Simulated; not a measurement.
# How long does CCSD(T) take for C4H5ClO?

C4H5ClO (SMILES C=C(C=O)CCl) has 11 atoms, and is taken here as neutral and with spin multiplicity 1. A run at the CCSD(T)/def2-TZVPP level (267 basis functions) took 2.3 min, on 4 threads of an Intel Xeon Platinum 8488C (Sapphire Rapids). Every run below took under five minutes.

Neighbour distances: C–Cl 1.79 Å, C–O 1.20 Å, C–C 1.33 to 1.49 Å, C–H 1.08 to 1.11 Å. Single points, computed with an electronic-structure code. Each one ran with 4 threads of an Intel Xeon Platinum 8488C (Sapphire Rapids).

| Method | Basis | Energy (hartree) | Correlation energy (hartree) | HOMO–LUMO gap (eV) | Dipole (D) | Wall time | Notes |
| --- | --- | --- | --- | --- | --- | --- | --- |
| LDA | def2-TZVPP (267 functions) | −687.46388 | – | 2.95 | – | 1.3 s |  |
| revPBE-D4 | def2-TZVPP (267 functions) | −690.81194 | – | 3.08 | – | 1.9 s |  |
| B97M-V | def2-TZVPP (267 functions) | −690.79597 | – | 3.80 | – | 6.5 s |  |
| r²SCAN-D4 | def2-TZVPP (267 functions) | −690.77202 | – | 3.51 | 3.74 | 3.5 s | also forces |
| HSE06-D4 | def2-TZVPP (267 functions) | −690.49691 | – | 4.89 | – | 3.1 s |  |
| PBE0-D4 | def2-TZVPP (267 functions) | −690.51742 | – | 5.69 | – | 2.7 s |  |
| r²SCANh-D4 | def2-TZVPP (267 functions) | −690.75784 | – | 4.50 | – | 4.0 s |  |
| B2PLYP | def2-TZVPP (267 functions) | −690.61403 | – | – | – | 5.5 s | 10 frozen orbitals |
| MP2 | def2-QZVPP (505 functions) | −689.98248 | −1.13942 | – | – | 26 s | 10 frozen orbitals |
| RPA@PBE | def2-TZVPP (267 functions) | −690.45756 | −1.70248 | – | – | 5.5 s | 10 frozen orbitals |
| CCSD(T) | def2-TZVPP (267 functions) | −689.97244 | −1.15227 | – | – | 2.3 min | 10 frozen orbitals |

With matching settings and hardware, B2PLYP/def2-TZVPP took about 4.2 times as long as LDA/def2-TZVPP, RPA@PBE/def2-TZVPP about 4.2 times and CCSD(T)/def2-TZVPP about 110 times. No ratio to LDA/def2-TZVPP is drawn for r²SCAN-D4/def2-TZVPP or MP2/def2-QZVPP, since the runs differ in settings.

The CCSD(T)/def2-TZVPP run was launched with `dft run in.yaml --threads 4 --pin off --events-out ev --progress --plain --max-ram 10444MiB`.

Each time is the wall time of a single run on a host shared with other jobs, which makes it rough. The times of the program are those of a development build of December 2026. Unless noted, its times include a search for a lower state from other starts. The results hold for the settings shown, and need not be converged.
